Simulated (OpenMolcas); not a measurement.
# HOF: results and run times by method

HOF has 3 atoms, and is taken here with a charge of −1 and with spin multiplicity 2. A run at the r²SCAN0/ANO-XS-VDZ level (20 basis functions) needed 4.2 s in OpenMolcas, on 1 thread of an Arm Neoverse V1. Every run below took under ten seconds.

Neighbour distances: O–F 1.41 Å, O–H 0.97 Å. Single points, run with OpenMolcas 26.06. Settings: unrestricted.

| Method | Basis | Energy (hartree) | Wall time | Hardware | Notes |
| --- | --- | --- | --- | --- | --- |
| BP86 | ANO-L-VDZ (20 functions) | −175.53596 | 4.2 s | 1 thread, Arm Neoverse V2 | also forces |
| r²SCAN0 | ANO-XS-VDZ (20 functions) | −175.42642 | 4.2 s | 1 thread, Arm Neoverse V1 | DKH2 |

No ratio is drawn from the two times, since the runs differ in hardware and settings. The highest filled level lies above zero in at least one run, where the extra charge is then held only by the finite basis.

The r²SCAN0/ANO-XS-VDZ run was launched with `pymolcas job.input > job.log`.

Times are wall-clock times, each measured once on a shared host, where other jobs can slow it. Results belong to these settings; their convergence is not shown here.
